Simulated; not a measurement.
# The cost of calculations on MgSiNH4OF

MgSiNH4OF has 9 atoms, and is taken here as neutral and with spin multiplicity 3, which need not be its ground state. A run at the PBE0/def2-TZVPD level (231 basis functions) finished in 74 s, on 2 threads of an Arm Neoverse V1. Every run below took under five minutes.

Neighbour distances include: Mg–Si 2.71 Å, Si–O 1.62 Å, Mg–F 1.77 Å, Si–N 1.84 Å. Single point, run with an electronic-structure code. Settings: def2-TZVPD (231 functions); unrestricted. PBE0 took 74 s on 2 threads of an Arm Neoverse V1. Result: energy −721.42602 hartree.

Another geometry was used too. Neighbour distances include: Mg–Si 2.60 Å, Si–O 1.57 Å, Mg–F 1.70 Å, Si–N 1.84 Å. Single point, computed with an electronic-structure code. Settings: def2-SVP (98 functions); unrestricted; no search from other starts. r²SCAN-D4 took 9.3 s on 2 threads of an Arm Neoverse V1. Result: energy −721.27388 hartree.

The PBE0/def2-TZVPD run was launched with `dft run input.yaml --threads 2 --pin off --max-ram 4350MiB --events-out events.jsonl --progress --plain --runs-dir runs`.

Times are wall-clock times, each measured once on a shared host, where other jobs can slow it. The times of the program are those of a development build of December 2026. Unless noted, its times include a search for a lower state from other starts. The results hold for the settings shown, and need not be converged.
